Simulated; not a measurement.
# What HF and r²SCAN cost for CHFGaO

CHFGaO (SMILES [CH][O].[F][Ga]) has 5 atoms, and is taken here as neutral and with spin multiplicity 2. A run at the r²SCAN-D4/def2-SVP level (79 basis functions) took 6.3 s, on 1 thread of an Intel Xeon at 2.5 GHz (Skylake/Cascade Lake). Every run below took under a minute.

Neighbour distances: Ga–F 1.83 Å, C–O 1.19 Å, C–H 1.10 Å. No bond of normal length joins CHO and GaF, which come within 2.40 Å. Single points, computed with an electronic-structure code. Settings: unrestricted. Each one ran with 1 thread of an Intel Xeon at 2.5 GHz (Skylake/Cascade Lake).

| Method | Basis | Energy (hartree) | Wall time | Notes |
| --- | --- | --- | --- | --- |
| r²SCAN-D4 | def2-SVP (79 functions) | −2138.08158 | 6.3 s | no search from other starts |
| HF | STO-3G (34 functions) | −2110.74576 | 15 s |  |

No ratio is drawn from the two times, since the runs differ in settings. ⟨S²⟩ of the unrestricted determinant reaches 1.92, against 0.75 for a pure spin state.

The r²SCAN-D4/def2-SVP run was launched with `dft run input.yaml --threads 1 --pin off --max-ram 2610MiB --events-out events.jsonl --progress --plain --runs-dir runs`.

Times are wall-clock times, each measured once on a shared host, where other jobs can slow it. The times of the program are those of a development build of December 2026. Unless noted, its times include a search for a lower state from other starts. Results belong to these settings; their convergence is not shown here.
